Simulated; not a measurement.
# CH6AlFOSn: results and run times by method

CH6AlFOSn has 11 atoms, and is taken here as neutral and with spin multiplicity 1. A run at the r²SCAN-D4/def2-SVP level (116 basis functions) took 3.6 s, on 2 threads of an AMD EPYC 7R43 (Zen 3). Every run below took under ten seconds.

Neighbour distances include: Al–Sn 2.81 Å, Sn–O 2.45 Å, Al–F 1.65 Å, Al–O 1.75 Å. Single points, run with an electronic-structure code. Hardware for each run: 2 threads of an AMD EPYC 7R43 (Zen 3).

| Method | Basis | Energy (hartree) | HOMO–LUMO gap (eV) | Wall time | Notes |
| --- | --- | --- | --- | --- | --- |
| r²SCAN-D4 | def2-SVP (116 functions) | −673.26680 | 2.40 | 3.6 s | no search from other starts; core potential |
| HF | STO-3G (57 functions) | −6415.00520 | – | 0.91 s |  |

No cost ratio is given, since the runs differ in settings.

The r²SCAN-D4/def2-SVP run was launched with `dft run input.yaml --threads 2 --pin off --max-ram 4350MiB --events-out events.jsonl --progress --plain --runs-dir runs`.

Each time is the wall time of a single run on a shared host, where other jobs can slow it. The program was a development build of December 2026, and later builds may differ in speed. Unless noted, its times include a search for a lower state from other starts. The results hold for the settings shown, and need not be converged.
